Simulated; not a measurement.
# How long does r²SCAN take for CHBFN?

CHBFN (SMILES FC1=NB1) has 5 atoms, and is taken here as neutral and with spin multiplicity 1. A run at the r²SCAN-D4/def2-SVP level (61 basis functions) needed 1.3 s, on 1 thread of an Arm Neoverse V1. Every run below took under ten seconds.

Neighbour distances include: C–F 1.30 Å, C–N 1.30 Å, B–N 1.46 Å, B–C 1.45 Å. Single points, run with an electronic-structure code. Hardware for each run: 1 thread of an Arm Neoverse V1.

| Method | Basis | Energy (hartree) | Wall time | Notes |
| --- | --- | --- | --- | --- |
| r²SCAN-D4 | def2-SVP (61 functions) | −217.81402 | 1.3 s | no search from other starts |
| HF | STO-3G (21 functions) | −214.07999 | 0.10 s |  |

No cost ratio is given, since the runs differ in settings.

The r²SCAN-D4/def2-SVP run was launched with `dft run input.yaml --threads 1 --pin off --max-ram 2610MiB --events-out events.jsonl --progress --plain --runs-dir runs`.

Times are wall-clock times, each measured once on a shared host, where other jobs can slow it. The times of the program are those of a development build of December 2026. Unless noted, its times include a search for a lower state from other starts. Results belong to these settings; their convergence is not shown here.
